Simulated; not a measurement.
# What BLYP and CCSD(T) cost for C6F3MnO5

C6F3MnO5 (SMILES [O+]#[C][Mn-5]([C]#[O+])([C]#[O+])([C]#[O+])([C]#[O+])[C](F)(F)F) has 15 atoms, and is taken here as neutral and with spin multiplicity 1. A run at the CCSD(T)/def2-TZVPP level (498 basis functions) took 4.6 min, on one NVIDIA H100 GPU and 4 threads of an AMD EPYC 7R13 (Zen 3). Every run below took under five minutes.

Neighbour distances: Mn–C 1.83 to 2.09 Å, C–F 1.36 Å, C–O 1.13 to 1.14 Å. Single points, run with an electronic-structure code. Each one ran with one NVIDIA H100 GPU and 4 threads of an AMD EPYC 7R13 (Zen 3).

| Method | Basis | Energy (hartree) | Correlation energy (hartree) | HOMO–LUMO gap (eV) | Dipole (D) | Wall time | Notes |
| --- | --- | --- | --- | --- | --- | --- | --- |
| BLYP-D4 | def2-TZVPP (498 functions) | −2055.81334 | – | 4.27 | – | 8.1 s |  |
| revPBE-D4 | def2-TZVPP (498 functions) | −2055.51175 | – | 4.34 | – | 7.0 s |  |
| B97M-V | def2-TZVPP (498 functions) | −2055.30895 | – | 4.77 | – | 12 s |  |
| r²SCAN-D4 | def2-TZVPP (498 functions) | −2055.37468 | – | 4.70 | 2.72 | 9.5 s | also forces |
| HSE06-D4 | def2-TZVPP (498 functions) | −2054.55556 | – | 5.89 | – | 3.7 s |  |
| LC-ωPBE | def2-TZVPP (498 functions) | −2054.99289 | – | 11.44 | – | 12 s |  |
| PBE0-D4 | def2-TZVPP (498 functions) | −2054.60242 | – | 6.67 | – | 9.5 s |  |
| PBE-QIDH | def2-TZVPP (498 functions) | −2054.37105 | – | – | – | 6.5 s | 19 frozen orbitals |
| MP2 | def2-QZVPP (898 functions) | −2053.81896 | −3.87657 | – | – | 17 s | 19 frozen orbitals |
| RPA@PBE | def2-TZVPP (498 functions) | −2054.81079 | −5.23027 | – | – | 20 s | 19 frozen orbitals |
| CCSD(T) | def2-TZVPP (498 functions) | −2053.53931 | −3.65536 | – | – | 4.6 min | 19 frozen orbitals |

No ratio to BLYP-D4/def2-TZVPP is drawn for the higher levels, because of different settings or a GPU on a shared host. A busy host probably lengthened several of these runs.

The CCSD(T)/def2-TZVPP run was launched with `dft run in.yaml --threads 4 --pin off --events-out ev --progress --plain --max-ram 46080MiB --backend cuda --devices 0, --max-vram 37GiB`.

Times are wall-clock times, each measured once on a shared host, where other jobs can slow it. Other jobs may have used the GPU too. The times of the program are those of a development build of December 2026. Unless noted, its times include a search for a lower state from other starts. Results belong to these settings; their convergence is not shown here.
